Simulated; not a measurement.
TaBi2O2 at 2 levels of theory: results, times and hardware

The system is a crystal of composition TaBi2O2. A run at the r²SCAN level (5 atoms, 12×12×12 k mesh) took 2.1 min, on 1 thread of an Intel Xeon at 2.5 GHz (Skylake/Cascade Lake).

Cell: 5 atoms, space group R-3m, edges of 10.218 Å, angles of 19.2°, 20.10 Å³ per atom. Single points with forces and stress, run with an electronic-structure code. Settings: a 12×12×12 k mesh; no spin polarisation. Each one ran with 1 thread of an Intel Xeon at 2.5 GHz (Skylake/Cascade Lake).

Method  Basis        Gap (eV)  Pressure (GPa)  Largest force (eV/Å)  Wall time  Notes
PBE     PAW, 420 eV  none      0.0             0.001                 4.5 min    also bands on a path, DOS, Bader charges and populations
r²SCAN  PAW, 500 eV  none      −2.5            0.257                 2.1 min

No ratio is drawn from the two times, since the runs differ in settings.

The r²SCAN run was launched with:
    dft run input.yaml --threads 1 --pin off --max-ram 2560MiB --backend cpu --events-out ev --progress --plain --runs-dir out

Each time is the wall time of a single run on a shared host, where other jobs can slow it. The times of the program are those of a development build of December 2026. The results hold for the settings shown, and need not be converged.
